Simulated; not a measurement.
# C2HOSi at 6 levels of theory: results, times and hardware

C2HOSi has 5 atoms, and is taken here as neutral and with spin multiplicity 2. A run at the CCSD(T)/def2-TZVPP level (149 basis functions) took 38 s, on 2 threads of an Intel Xeon 6975P-C (Granite Rapids). Every run below took under a minute.

Neighbour distances: Si–C 1.82 to 1.88 Å, C–O 1.32 Å, C–C 1.32 Å, O–H 0.97 Å. Single points, run with an electronic-structure code. Settings: def2-TZVPP (149 functions); unrestricted. Each run used 2 threads of an Intel Xeon 6975P-C (Granite Rapids).
- PBE-D4: 2.3 s; energy −441.13697 hartree
- r²SCAN-D4: 4.8 s; energy −441.34126 hartree
- B3LYP-D4: 2.6 s; energy −441.47281 hartree
- PBE0-D4: 3.0 s; energy −441.15751 hartree
- ωB97M-V: 8.0 s; energy −441.38725 hartree
- CCSD(T) (8 frozen orbitals): 38 s; energy −440.69999 hartree, correlation energy −0.66081 hartree

No ratio to PBE-D4 is drawn for the higher levels, because of different settings or searches for a lower state.

The CCSD(T) run was launched with `dft run in.yaml --threads 2 --pin off --events-out ev --progress --plain --max-ram 4352MiB`.

Each time is the wall time of a single run on a host shared with other jobs, which makes it rough. The program was a development build of December 2026, and later builds may differ in speed. Unless noted, its times include a search for a lower state from other starts. Results belong to these settings; their convergence is not shown here.
